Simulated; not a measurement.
# Timings for C3LiTe: PBE0, CCSD(T) and more

C3LiTe has 5 atoms, and is taken here as neutral and with spin multiplicity 2. A run at the CCSD(T)/def2-SVP level (77 basis functions) needed 27 s, on 1 thread of an Intel Xeon Platinum 8488C (Sapphire Rapids). Every run below took under a minute.

Neighbour distances: C–Te 1.97 Å, Li–Te 2.85 Å, C–C 1.29 to 1.32 Å, Li–C 2.03 to 2.32 Å. Single points, computed with an electronic-structure code. Settings: unrestricted; core potential. Each run used 1 thread of an Intel Xeon Platinum 8488C (Sapphire Rapids).
- PBE0 (def2-TZVPD, 187 functions; also forces): 18 s; energy −389.61834 hartree, dipole 4.52 D
- MP2 (def2-TZVPP, 162 functions; 7 frozen orbitals): 50 s; energy −388.85244 hartree, correlation energy −0.87506 hartree
- CCSD(T) (def2-SVP, 77 functions; 7 frozen orbitals): 27 s; energy −388.33340 hartree, correlation energy −0.50831 hartree

No ratio to PBE0/def2-TZVPD is drawn for MP2/def2-TZVPP or CCSD(T)/def2-SVP, since the runs differ in settings. ⟨S²⟩ of the unrestricted determinant reaches 1.59, against 0.75 for a pure spin state. The T1 diagnostic reaches 0.057, so coupled cluster is less dependable here than usual.

The CCSD(T)/def2-SVP run was launched with `dft run input.yaml --threads 1 --pin off --max-ram 2610MiB --events-out events.jsonl --progress --plain --runs-dir runs`.

Times are wall-clock times, each measured once on a host shared with other jobs, which makes it rough. The times of the program are those of a development build of December 2026. Unless noted, its times include a search for a lower state from other starts. Results belong to these settings; their convergence is not shown here.
